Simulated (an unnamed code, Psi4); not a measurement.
C2H3O: results and run times by method

C2H3O has 6 atoms, and is taken here with a charge of +2 and with spin multiplicity 2. A run at the RPA@B97/aug-pcseg-2 level (207 basis functions) finished in 1.9 min in the unnamed code, on 1 thread of an Intel Xeon 6975P-C (Granite Rapids).

Neighbour distances: C–O 1.11 Å, C–C 1.42 Å, C–H 1.10 Å. Single points, computed with the unnamed code. Settings: unrestricted.

Method   Basis                        Energy (hartree)  Correlation energy (hartree)  Wall time  Hardware                                       Notes
HSE06    pc-2 (132 functions)         −151.99320        –                             19 s       1 thread, Arm Neoverse V2
RPA@B97  aug-pcseg-2 (207 functions)  −152.05290        −0.75829                      1.9 min    1 thread, Intel Xeon 6975P-C (Granite Rapids)  3 frozen orbitals; density fitting

No ratio is drawn from the two times, since the runs differ in hardware and settings.

Another geometry was used too. Neighbour distances: C–O 1.13 Å, C–C 1.43 Å, C–H 1.10 Å. Single point, computed with Psi4 1.11. Settings: 6-31G** (60 functions); unrestricted; density fitting; Cartesian functions. TPSS result: energy −152.15608 hartree.

The RPA@B97/aug-pcseg-2 run was launched with:
    dft run input.yaml --threads 1 --pin off --max-ram 2610MiB --events-out events.jsonl --progress --plain --runs-dir runs

Times are wall-clock times, each measured once on a host shared with other jobs, which makes it rough. The unnamed code was a development build of December 2026, and later builds may differ in speed. Unless noted, its times include a search for a lower state from other starts. Results belong to these settings; their convergence is not shown here.
